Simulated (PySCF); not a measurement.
# C4H4Hg: results and run times by method

C4H4Hg has 9 atoms, and is taken here with a charge of +2 and with spin multiplicity 1. A run at the CAM-B3LYP level (108 basis functions) took 5.6 s in PySCF, on 2 threads of an Arm Neoverse V2, building on an earlier run. Every run below took under ten seconds.

Neighbour distances: Hg–C 2.33 Å, C–C 1.24 Å, C–H 1.10 Å. Single points with forces, run with PySCF 2.14.0. Settings: Hg def2-SVP with ECP60, C def2-SVP, H def2-SVP (108 functions); density fitting; started from an earlier run. Each one ran with 2 threads of an Arm Neoverse V2.
- M06-L: 7.1 s; energy −307.36170 hartree, HOMO–LUMO gap 4.92 eV
- TPSS: 6.8 s; energy −307.29041 hartree, HOMO–LUMO gap 4.63 eV
- HF: 1.7 s; energy −305.35314 hartree, HOMO–LUMO gap 13.45 eV
- CAM-B3LYP: 5.6 s; energy −307.14700 hartree, HOMO–LUMO gap 9.16 eV

No ratio to M06-L is drawn for CAM-B3LYP, because of a start from an earlier run.

The CAM-B3LYP run was launched with `OMP_NUM_THREADS=2 python run.py`.

Each time is the wall time of a single run on a host shared with other jobs, which makes it rough. The results hold for the settings shown, and need not be converged.
